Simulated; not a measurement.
# C2H12GeSi2 at 3 levels of theory: results, times and hardware

C2H12GeSi2 (SMILES C[Si](C)([SiH3])[GeH3]) has 17 atoms, and is taken here as neutral and with spin multiplicity 1. A run at the CCSD(T)/def2-SVP level (156 basis functions) finished in 2.9 min, on 2 threads of an AMD EPYC (Zen 3). Every run below took under five minutes.

Neighbour distances include: Ge–Si 2.39 Å, Si–Si 2.35 Å, Si–C 1.89 Å, Ge–H 1.54 Å. Single points, run with an electronic-structure code. Hardware for each run: 2 threads of an AMD EPYC (Zen 3).

| Method | Basis | Energy (hartree) | Correlation energy (hartree) | Wall time | Notes |
| --- | --- | --- | --- | --- | --- |
| MP2 | def2-TZVPP (362 functions) | −2736.90129 | −0.88123 | 64 s | 21 frozen orbitals |
| CCSD(T) | def2-SVP (156 functions) | −2736.30094 | −0.83723 | 2.9 min | 21 frozen orbitals |

No cost ratio is given, since the runs differ in settings.

Another geometry was used too. Neighbour distances include: Ge–Si 2.37 Å, Si–Si 2.33 Å, Si–C 1.91 Å, Ge–H 1.50 Å. Single point, computed with an electronic-structure code. Settings: def2-SVP (156 functions); no search from other starts. r²SCAN-D4 took 13 s on 2 threads of an AMD EPYC (Zen 3). Result: energy −2738.81783 hartree, HOMO–LUMO gap 6.27 eV.

The CCSD(T)/def2-SVP run was launched with `dft run input.yaml --threads 2 --pin off --max-ram 5220MiB --events-out events.jsonl --progress --plain --runs-dir runs`.

Each time is the wall time of a single run on a shared host, where other jobs can slow it. The program was a development build of December 2026, and later builds may differ in speed. Unless noted, its times include a search for a lower state from other starts. The results hold for the settings shown, and need not be converged.
